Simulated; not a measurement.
# What r²SCAN and CCSD(T) cost for CHAlS2

CHAlS2 (SMILES C1=[S+][Al-2]=[S+]1) has 5 atoms, and is taken here as neutral and with spin multiplicity 1. A run at the CCSD(T)/def2-TZVP level (148 basis functions) needed 36 s, on 1 thread of an Intel Xeon at 2.5 GHz (Skylake/Cascade Lake). Every run below took under a minute.

Neighbour distances: Al–S 2.45 Å, C–S 1.69 Å, C–H 1.10 Å. Single points, computed with an electronic-structure code. Hardware for each run: 1 thread of an Intel Xeon at 2.5 GHz (Skylake/Cascade Lake).

| Method | Basis | Energy (hartree) | Correlation energy (hartree) | HOMO–LUMO gap (eV) | Dipole (D) | Wall time | Notes |
| --- | --- | --- | --- | --- | --- | --- | --- |
| PBE0 | def2-TZVPD (181 functions) | −1077.14988 | – | 3.48 | 0.17 | 22 s | also forces |
| CCSD(T) | def2-TZVP (148 functions) | −1076.10743 | −0.62865 | – | – | 36 s | 16 frozen orbitals |

No ratio is drawn from the two times, since the runs differ in settings.

Another geometry was used too. Neighbour distances: Al–S 2.37 Å, C–S 1.69 Å, C–H 1.08 Å. Single point, computed with an electronic-structure code. Settings: def2-SVP (73 functions); no search from other starts. r²SCAN-D4 took 4.2 s on 1 thread of an Intel Xeon at 2.5 GHz (Skylake/Cascade Lake). Result: energy −1077.07982 hartree.

The CCSD(T)/def2-TZVP run was launched with `dft run input.yaml --threads 1 --pin off --max-ram 2610MiB --events-out events.jsonl --progress --plain --runs-dir runs`.

Times are wall-clock times, each measured once on a host shared with other jobs, which makes it rough. The program was a development build of December 2026, and later builds may differ in speed. Unless noted, its times include a search for a lower state from other starts. The results hold for the settings shown, and need not be converged.
